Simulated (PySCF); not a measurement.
# What PBE and PBE0 cost for C3H4FNO2Se

C3H4FNO2Se (SMILES C[Se](=O)(=O)C(F)C#N) has 12 atoms, and is taken here as neutral and with spin multiplicity 1. An NMR calculation at the PBE0/pcSseg-1 level (180 basis functions) took 42 s in PySCF, on 1 thread of an Arm Neoverse N1. Every run below took under a minute.

Neighbour distances include: Se–O 1.57 Å, C–Se 1.93 to 2.01 Å, C–F 1.36 Å, C–N 1.14 Å. NMR calculations with field gradients, computed with PySCF 2.14.0 (with in-house routines). Settings: density fitting. Each one ran with 1 thread of an Arm Neoverse N1.
- PBE (cc-pVDZ, 145 functions; continuum solvent, chloroform; also a triplet excitation): 34 s; mean C shielding 115.2 ppm, mean H shielding 27.94 ppm, HOMO–LUMO gap 4.67 eV
- PBE0 (pcSseg-1, 180 functions): 42 s; mean C shielding 103.6 ppm, mean H shielding 27.94 ppm, HOMO–LUMO gap 7.12 eV

No cost ratio is given, since the runs differ in settings.

Each time is the wall time of a single run on a host shared with other jobs, which makes it rough. Results belong to these settings; their convergence is not shown here.
